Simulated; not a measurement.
# The cost of calculations on C2H7AlB

C2H7AlB has 11 atoms, and is taken here as neutral and with spin multiplicity 2. A run at the r²SCAN-D4/def2-SVP level (95 basis functions) finished in 2.3 s, on 2 threads of an Intel Xeon Platinum 8488C (Sapphire Rapids). Every run below took under ten seconds.

Neighbour distances include: Al–C 1.99 Å, Al–B 2.52 Å, C–C 1.45 Å, B–C 1.66 to 1.70 Å. Single points, run with an electronic-structure code. Settings: unrestricted. Hardware for each run: 2 threads of an Intel Xeon Platinum 8488C (Sapphire Rapids).
- r²SCAN-D4 (def2-SVP, 95 functions; no search from other starts): 2.3 s; energy −347.36919 hartree
- HF (STO-3G, 31 functions): 0.20 s; energy −342.18648 hartree

No cost ratio is given, since the runs differ in settings.

The r²SCAN-D4/def2-SVP run was launched with `dft run input.yaml --threads 2 --pin off --max-ram 4350MiB --events-out events.jsonl --progress --plain --runs-dir runs`.

Each time is the wall time of a single run on a host shared with other jobs, which makes it rough. The times of the program are those of a development build of December 2026. Unless noted, its times include a search for a lower state from other starts. The results hold for the settings shown, and need not be converged.
